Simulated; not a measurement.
# MgBH2OF at 2 levels of theory: results, times and hardware

MgBH2OF has 6 atoms, and is taken here as neutral and with spin multiplicity 1. A geometry optimisation at the PBE0-D4/def2-TZVP level (137 basis functions) needed 65 s, on 2 threads of an Arm Neoverse V2.

Neighbour distances at the start include: Mg–F 1.79 Å, Mg–B 2.40 Å, B–O 1.29 Å, Mg–H 1.75 Å. Geometry optimisation, computed with an electronic-structure code. Settings: def2-TZVP (137 functions). PBE0-D4 took 65 s on 2 threads of an Arm Neoverse V2. Result: energy −401.04133 hartree, dipole 1.20 D.

Neighbour distances at the start include: Mg–F 1.76 Å, Mg–B 2.28 Å, B–O 1.36 Å, Mg–H 1.72 Å. Geometry optimisation, run with an electronic-structure code. Settings: def2-SVP (70 functions). PBE-D4 took 14 s on 2 threads of an Arm Neoverse V2. Result: energy −400.65580 hartree, dipole 7.37 D.

The PBE0-D4/def2-TZVP run was launched with `dft run in.yaml --threads 2 --pin off --events-out ev --progress --plain --max-ram 4352MiB`.

Each time is the wall time of a single run on a shared host, where other jobs can slow it. The program was a development build of December 2026, and later builds may differ in speed. Unless noted, its times include a search for a lower state from other starts. The results hold for the settings shown, and need not be converged.
